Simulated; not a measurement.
# HfN2H5OF: results and run times by method

HfN2H5OF has 10 atoms, and is taken here with a charge of −1 and with spin multiplicity 2. A run at the B97M-V/def2-TZVPD level (242 basis functions) finished in 26 s, on 4 threads of an Arm Neoverse V2.

Neighbour distances include: Hf–F 1.93 Å, Hf–O 1.93 Å, Hf–N 2.03 to 2.04 Å, O–H 0.95 Å. Single points, computed with an electronic-structure code. Settings: core potential. Each one ran with 4 threads of an Arm Neoverse V2.
- LDA (def2-SVP, 113 functions; restricted open-shell; also forces): 2.6 s; energy −333.36584 hartree
- B97M-V (def2-TZVPD, 242 functions; unrestricted; density fitting): 26 s; energy −335.88999 hartree

No cost ratio is given, since the runs differ in settings.

The B97M-V/def2-TZVPD run was launched with `dft run in.yaml --threads 4 --pin off --events-out ev --progress --plain --max-ram 10444MiB`.

Each time is the wall time of a single run on a host shared with other jobs, which makes it rough. The program was a development build of December 2026, and later builds may differ in speed. Unless noted, its times include a search for a lower state from other starts. Results belong to these settings; their convergence is not shown here.
